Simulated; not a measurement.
# How long does PBE0 take for Na3O2?

Na3O2 has 5 atoms, and is taken here with a charge of −1 and with spin multiplicity 1. A run at the PBE0-D4/def2-TZVPD level (185 basis functions) needed 7.5 s, on 4 threads of an Arm Neoverse V2, building on an earlier run.

Neighbour distances: Na–Na 2.98 Å, Na–O 2.17 Å. Single points, computed with an electronic-structure code. Settings: def2-TZVPD (185 functions); no search from other starts; started from an earlier run. Hardware for each run: 4 threads of an Arm Neoverse V2.

| Method | Energy (hartree) | HOMO–LUMO gap (eV) | Wall time |
| --- | --- | --- | --- |
| PBE-D4 | −636.91262 | – | 3.0 s |
| r²SCAN-D4 | −637.23338 | 0.02 | 5.5 s |
| PBE0-D4 | −636.90631 | 0.69 | 7.5 s |

No ratio to PBE-D4 is drawn for r²SCAN-D4 or PBE0-D4, because of a start from an earlier run. The highest filled level lies above zero in at least one run, where the extra charge is then held only by the finite basis.

The PBE0-D4 run was launched with `dft run in.yaml --threads 4 --pin off --events-out ev --progress --plain --max-ram 3916MiB`.

Times are wall-clock times, each measured once on a shared host, where other jobs can slow it. The program was a development build of December 2026, and later builds may differ in speed. The results hold for the settings shown, and need not be converged.
